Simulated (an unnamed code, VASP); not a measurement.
Timings for BaTe: PBE, G₀W₀@PBE and more

The system is a crystal of composition BaTe. A run at the G₀W₀@PBE level (4 atoms, 6×6×2 k mesh) took 9.7 min in the unnamed code, on 2 threads of an Arm Neoverse V2.

Cell: 4 atoms, space group P6_3/mmc, edges of 5.972, 5.972 and 7.004 Å, angles of 90°, 90° and 120°, 54.08 Å³ per atom. Single points, computed with the unnamed code. Settings: no spin polarisation.

Method    Basis        k mesh  Gap (eV)  Pressure (GPa)  Wall time  Hardware                    Notes
PBE       PAW, 420 eV  6×6×4   1.96      0.0             4.4 s      2 threads, Arm Neoverse V2  also forces, stress and bands on a path
r²SCAN    PAW, 500 eV  6×6×4   2.31      0.0             10 s       2 threads, Arm Neoverse V2  also forces, stress and bands on a path
HSE06     PAW, 420 eV  6×6×2   2.68      0.0             2.4 min    4 threads, Arm Neoverse V1  also forces, stress, bands on a path and fields on a grid
G₀W₀@PBE  PAW, 420 eV  6×6×2   3.06      –               9.7 min    2 threads, Arm Neoverse V2  351 empty bands; screening to 80 eV; contour deformation

No ratio to PBE is drawn for r²SCAN, HSE06 or G₀W₀@PBE, since the runs differ in hardware or settings. The 3.06 eV of G₀W₀@PBE is a quasiparticle gap; its starting point has 1.95 eV.

Starting cell: 4 atoms, space group P6_3/mmc, edges of 5.974, 5.974 and 7.002 Å, angles of 90°, 90° and 120°, 54.10 Å³ per atom. Relaxations of cell and atoms, computed with VASP 6.6.1. Settings: a 6×6×4 k mesh; no spin polarisation.

Method  Basis                    Relaxed volume (Å³/atom)  Gap (eV)
PBEsol  PAW (Ba_sv, Te), 600 eV  52.15                     1.74
r²SCAN  PAW (Ba_sv, Te), 550 eV  54.57                     2.26

The G₀W₀@PBE run was launched with:
    dft run input.yaml --threads 2 --pin off --max-ram 3686MiB --backend cpu --events-out ev --progress --plain --runs-dir out

Each time is the wall time of a single run on a shared host, where other jobs can slow it. The unnamed code was a development build of December 2026, and later builds may differ in speed. Gaps are read on the k mesh, which can miss the band edges. Results belong to these settings; their convergence is not shown here.
